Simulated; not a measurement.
# C3H3F5: results and run times by method

C3H3F5 (SMILES FCC(F)(F)C(F)F) has 11 atoms, and is taken here as neutral and with spin multiplicity 1. A run at the CCSD(T)/def2-SVP level (127 basis functions) needed 28 s, on 4 threads of an Arm Neoverse V1. Every run below took under a minute.

Neighbour distances: C–F 1.34 to 1.37 Å, C–C 1.51 to 1.53 Å, C–H 1.09 Å. Single points, computed with an electronic-structure code. Hardware for each run: 4 threads of an Arm Neoverse V1.

| Method | Basis | Energy (hartree) | Correlation energy (hartree) | HOMO–LUMO gap (eV) | Dipole (D) | Wall time | Notes |
| --- | --- | --- | --- | --- | --- | --- | --- |
| LDA | def2-TZVPP (290 functions) | −611.38788 | – | 7.64 | – | 1.6 s |  |
| BLYP-D4 | def2-TZVPP (290 functions) | −615.52901 | – | 7.87 | – | 2.6 s |  |
| B97M-V | def2-TZVPP (290 functions) | −615.42206 | – | 8.75 | – | 13 s |  |
| r²SCAN-D4 | def2-TZVPP (290 functions) | −615.33460 | – | 8.60 | 1.57 | 6.5 s | also forces |
| BHLYP-D4 | def2-TZVPP (290 functions) | −615.35647 | – | 13.51 | – | 4.8 s |  |
| HSE06-D4 | def2-TZVPP (290 functions) | −614.97148 | – | 9.92 | – | 4.9 s |  |
| PBE0-D4 | def2-TZVPP (290 functions) | −614.99792 | – | 10.72 | – | 4.5 s |  |
| PBE-QIDH | def2-TZVPP (290 functions) | −614.91490 | – | – | – | 9.5 s | 8 frozen orbitals |
| MP2 | def2-TZVPP (290 functions) | −614.52893 | −1.72337 | – | – | 6.0 s | 8 frozen orbitals |
| RPA@PBE | def2-TZVPP (290 functions) | −615.32220 | −2.61681 | – | – | 9.0 s | 8 frozen orbitals |
| CCSD(T) | def2-SVP (127 functions) | −613.42535 | −1.37742 | – | – | 28 s | 8 frozen orbitals |

With matching settings and hardware, PBE-QIDH/def2-TZVPP took about 5.8 times as long as LDA/def2-TZVPP, MP2/def2-TZVPP about 3.6 times and RPA@PBE/def2-TZVPP about 5.5 times. No ratio to LDA/def2-TZVPP is drawn for r²SCAN-D4/def2-TZVPP or CCSD(T)/def2-SVP, since the runs differ in settings.

The CCSD(T)/def2-SVP run was launched with `dft run in.yaml --threads 4 --pin off --events-out ev --progress --plain --max-ram 11315MiB`.

Times are wall-clock times, each measured once on a shared host, where other jobs can slow it. The times of the program are those of a development build of December 2026. Unless noted, its times include a search for a lower state from other starts. Results belong to these settings; their convergence is not shown here.
